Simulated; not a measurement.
# What LDA and B3LYP cost for C5NS

C5NS (SMILES N#CC#CC#C[S]) has 7 atoms, and is taken here as neutral and with spin multiplicity 2. A geometry optimisation at the B3LYP-D4/def2-TZVPP level (228 basis functions) took 32 s, on 4 threads of an AMD EPYC 9R14 (Zen 4).

Neighbour distances at the start: C–S 1.59 Å, C–N 1.19 Å, C–C 1.26 to 1.35 Å. Geometry optimisations, run with an electronic-structure code. Settings: unrestricted.
- LDA (def2-SVP, 102 functions): 6.9 s on 4 threads of an Arm Neoverse V1; energy −639.47600 hartree, dipole 3.65 D
- r²SCAN-D4 (def2-TZVPP, 228 functions): 56 s on 4 threads of an AMD EPYC 9R14 (Zen 4); energy −643.26416 hartree, dipole 3.80 D
- HF (6-31G*, 109 functions): 16 s on 4 threads of an Arm Neoverse V1; energy −641.17422 hartree, dipole 2.91 D
- B3LYP-D4 (def2-TZVPP, 228 functions): 32 s on 4 threads of an AMD EPYC 9R14 (Zen 4); energy −643.45277 hartree, dipole 3.62 D
- PBE0-D4 (def2-TZVPP, 228 functions): 33 s on 4 threads of an AMD EPYC 9R14 (Zen 4); energy −642.98704 hartree, dipole 3.64 D

No ratio to LDA/def2-SVP is drawn for r²SCAN-D4/def2-TZVPP, B3LYP-D4/def2-TZVPP or PBE0-D4/def2-TZVPP, since the runs differ in hardware and settings. ⟨S²⟩ of the unrestricted determinant reaches 2.16, against 0.75 for a pure spin state.

The B3LYP-D4/def2-TZVPP run was launched with `dft run input.yaml --threads 4 --pin off --max-ram 10240MiB --backend cpu --events-out ev --progress --plain --runs-dir out`.

Times are wall-clock times, each measured once on a host shared with other jobs, which makes it rough. The program was a development build of December 2026, and later builds may differ in speed. Unless noted, its times include a search for a lower state from other starts. The results hold for the settings shown, and need not be converged.
